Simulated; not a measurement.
# The cost of calculations on EuHg3

The system is a periodic cell of composition EuHg3. A relaxation of cell and atoms at the r²SCAN level (8 atoms, 6×6×6 k mesh) took 1.9 min, on 8 threads of an Intel Xeon 6975P-C (Granite Rapids). Every run below took under five minutes.

Starting cell: 8 atoms, edges of 6.856, 6.856 and 5.188 Å, angles of 90°, 90° and 120°, 26.39 Å³ per atom. Relaxations of cell and atoms, computed with an electronic-structure code. Further output: populations. Settings: a 6×6×6 k mesh; spin-polarised.
- PBE (plane waves to 420 eV with PAW): 1.9 min on 8 threads of an Arm Neoverse V1; relaxed volume 26.76 Å³/atom, no gap, net moment 14.48 μB
- PBEsol (plane waves to 420 eV with PAW; also fields on a grid): 2.6 min on 8 threads of an Arm Neoverse V1; relaxed volume 24.41 Å³/atom, no gap, net moment 14.35 μB
- r²SCAN (plane waves to 500 eV with PAW; also fields on a grid): 1.9 min on 8 threads of an Intel Xeon 6975P-C (Granite Rapids); relaxed volume 25.91 Å³/atom, no gap, net moment 14.59 μB

No ratio to PBE is drawn for r²SCAN, since the runs differ in hardware and settings.

The r²SCAN run was launched with `dft run input.yaml --threads 8 --pin off --max-ram 14336MiB --backend cpu --events-out ev --progress --plain --runs-dir out`.

Times are wall-clock times, each measured once on a shared host, where other jobs can slow it. The program was a development build of December 2026, and later builds may differ in speed. Some runs may not have reached the lowest state. The results hold for the settings shown, and need not be converged.
